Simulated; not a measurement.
Timings for C3H5F3O2: r²SCAN, CCSD(T) and more

C3H5F3O2 (SMILES COCOC(F)(F)F) has 13 atoms, and is taken here as neutral and with spin multiplicity 1. A run at the CCSD(T)/def2-SVP level (137 basis functions) finished in 33 s, on 4 threads of an Arm Neoverse V2. Every run below took under a minute.

Neighbour distances: C–F 1.34 to 1.36 Å, C–O 1.35 to 1.45 Å, C–H 1.11 to 1.12 Å. Single points, run with an electronic-structure code. Each one ran with 4 threads of an Arm Neoverse V2.

Method   Basis                       Energy (hartree)  Correlation energy (hartree)  Wall time  Notes
MP2      def2-TZVPP (318 functions)  −566.51033        −1.71202                      6.3 s      8 frozen orbitals
CCSD(T)  def2-SVP (137 functions)    −565.51106        −1.39915                      33 s       8 frozen orbitals

No cost ratio is given, since the runs differ in settings.

Another geometry was used too. Neighbour distances: C–F 1.32 to 1.35 Å, C–O 1.31 to 1.46 Å, C–H 1.09 to 1.10 Å. Single point, computed with an electronic-structure code. Settings: def2-SVP (137 functions); no search from other starts. r²SCAN-D4 took 1.5 s on 4 threads of an Arm Neoverse V2. Result: energy −566.60458 hartree.

The CCSD(T)/def2-SVP run was launched with:
    dft run input.yaml --threads 4 --pin off --max-ram 7830MiB --events-out events.jsonl --progress --plain --runs-dir runs

Times are wall-clock times, each measured once on a shared host, where other jobs can slow it. The times of the program are those of a development build of December 2026. Unless noted, its times include a search for a lower state from other starts. Results belong to these settings; their convergence is not shown here.
